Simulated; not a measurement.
# What HF and r²SCAN cost for SiH4TeO

SiH4TeO has 7 atoms, and is taken here as neutral and with spin multiplicity 1. A run at the r²SCAN-D4/def2-SVP level (78 basis functions) took 6.0 s, on 1 thread of an AMD EPYC (Zen 3). Every run below took under ten seconds.

Neighbour distances include: Si–Te 2.63 Å, Te–O 1.99 Å, Si–O 1.69 Å, Te–H 1.65 Å. No bond of normal length joins SiH2TeO, H and H, which come within 0.78 Å. Single points, computed with an electronic-structure code. Each one ran with 1 thread of an AMD EPYC (Zen 3).

| Method | Basis | Energy (hartree) | Wall time | Notes |
| --- | --- | --- | --- | --- |
| r²SCAN-D4 | def2-SVP (78 functions) | −634.93083 | 6.0 s | no search from other starts; core potential |
| HF | STO-3G (45 functions) | −6908.77712 | 1.4 s |  |

No ratio is drawn from the two times, since the runs differ in settings.

The r²SCAN-D4/def2-SVP run was launched with `dft run input.yaml --threads 1 --pin off --max-ram 2610MiB --events-out events.jsonl --progress --plain --runs-dir runs`.

Times are wall-clock times, each measured once on a host shared with other jobs, which makes it rough. The program was a development build of December 2026, and later builds may differ in speed. Unless noted, its times include a search for a lower state from other starts. Results belong to these settings; their convergence is not shown here.
